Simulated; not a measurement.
# In2BiSb: results and run times by method

The system is a crystal of composition In2BiSb. A run at the HSE06 level (8 atoms, 4×4×4 k mesh) took 2.8 min, on one NVIDIA H100 GPU and 2 threads of an AMD EPYC 7R13 (Zen 3).

Cell: 8 atoms, space group I-42d, edges of 8.149 Å, angles of 131.8°, 131.8° and 70.6°, 36.85 Å³ per atom. Single points with forces and stress, run with an electronic-structure code. Settings: no spin polarisation.
- PBE (plane waves to 420 eV with PAW; 6×6×6 mesh; also bands on a path): 53 s on 2 threads of an AMD EPYC 7R13 (Zen 3); gap 0.01 eV, pressure 1.4 GPa, largest force 0.018 eV/Å
- r²SCAN (plane waves to 500 eV with PAW; 4×4×4 mesh): 25 s on 2 threads of an Arm Neoverse V2; gap 0.01 eV, pressure 0.0 GPa, largest force 0.003 eV/Å
- HSE06 (plane waves to 420 eV with PAW; 4×4×4 mesh; also bands on a path and fields on a grid): 2.8 min on one NVIDIA H100 GPU and 2 threads of an AMD EPYC 7R13 (Zen 3); gap 0.01 eV, pressure −0.2 GPa, largest force 0.008 eV/Å

No ratio to PBE is drawn for r²SCAN or HSE06, since the runs differ in hardware and settings.

Starting cell: 8 atoms, space group I-42d, edges of 8.255 Å, angles of 131.8°, 131.8° and 70.6°, 38.32 Å³ per atom. Relaxation of cell and atoms, run with an electronic-structure code. Settings: plane waves to 500 eV with PAW; a 6×6×6 k mesh; no spin polarisation. r²SCAN took 2.9 min on 2 threads of an AMD EPYC 7R13 (Zen 3). Result: relaxed volume 36.85 Å³/atom, gap 0.01 eV.

The r²SCAN (relaxation) run was launched with `dft run input.yaml --threads 2 --pin off --max-ram 29491MiB --backend cpu --events-out ev --progress --plain --runs-dir out`.

Times are wall-clock times, each measured once on a shared host, where other jobs can slow it. Other jobs may have used the GPU too. The times of the program are those of a development build of December 2026. Gaps are read on the k mesh, which can miss the band edges. The results hold for the settings shown, and need not be converged.
